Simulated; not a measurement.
# C3H7NOSi at 2 levels of theory: results, times and hardware

C3H7NOSi (SMILES C[SiH2]OCC#N) has 13 atoms, and is taken here as neutral and with spin multiplicity 1. A run at the r²SCAN-D4/def2-SVP level (123 basis functions) took 3.3 s, on 2 threads of an Intel Xeon at 2.7 GHz.

Neighbour distances include: Si–O 1.63 Å, Si–C 1.88 Å, C–O 1.39 Å, C–N 1.14 Å. Single points, run with an electronic-structure code. Each one ran with 2 threads of an Intel Xeon at 2.7 GHz.

| Method | Basis | Energy (hartree) | Wall time | Notes |
| --- | --- | --- | --- | --- |
| r²SCAN-D4 | def2-SVP (123 functions) | −537.55594 | 3.3 s | no search from other starts |
| HF | STO-3G (41 functions) | −529.48374 | 0.49 s |  |

No cost ratio is given, since the runs differ in settings.

The r²SCAN-D4/def2-SVP run was launched with `dft run input.yaml --threads 2 --pin off --max-ram 4350MiB --events-out events.jsonl --progress --plain --runs-dir runs`.

Times are wall-clock times, each measured once on a shared host, where other jobs can slow it. The program was a development build of December 2026, and later builds may differ in speed. Unless noted, its times include a search for a lower state from other starts. The results hold for the settings shown, and need not be converged.
